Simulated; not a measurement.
# What PBEsol and HSE06 cost for Ta8O19

The system is a supercell of composition Ta8O19 with a charge of +1 per cell. A run at the HSE06 level (27 atoms, 1×1×1 shifted k mesh) finished in 43 s, on one NVIDIA H100 GPU and 2 threads of an AMD EPYC 7R13 (Zen 3), building on an earlier run. Every run below took under a minute.

Cell: 27 atoms, edges of 12.505, 6.727 and 13.272 Å, angles of 68.6°, 30.1° and 81.3°, 18.07 Å³ per atom. Single points with forces, run with an electronic-structure code. Settings: a 1×1×1 shifted k mesh; spin-polarised; total moment held. Hardware for each run: one NVIDIA H100 GPU and 2 threads of an AMD EPYC 7R13 (Zen 3).

| Method | Basis | Gap (eV) | Largest force (eV/Å) | Net moment (μB) | Wall time | Notes |
| --- | --- | --- | --- | --- | --- | --- |
| PBEsol | PAW (an earlier set), 550 eV | 0.25 | 0.019 | 1.00 | 6.2 s |  |
| r²SCAN | PAW (an earlier set), 500 eV | 0.43 | 0.302 | 1.00 | 22 s |  |
| HSE06 | PAW (an earlier set), 420 eV | 0.83 | 0.586 | 1.00 | 43 s | started from an earlier run; also populations, field gradients and analysis of states |

No ratio to PBEsol is drawn for r²SCAN or HSE06, since the runs differ in settings. At one k point in this cell, the results of HSE06 may be off.

Times are wall-clock times, each measured once on a host shared with other jobs, which makes it rough. Other jobs may have used the GPU too. The program was a development build of December 2026, and later builds may differ in speed. With spin, its times can include a search for a lower state. Gaps lie between the cell's highest filled and lowest empty level on the k mesh. The 1×1×1 mesh is coarse, and a denser one would cost more. The results hold for the settings shown, and need not be converged.
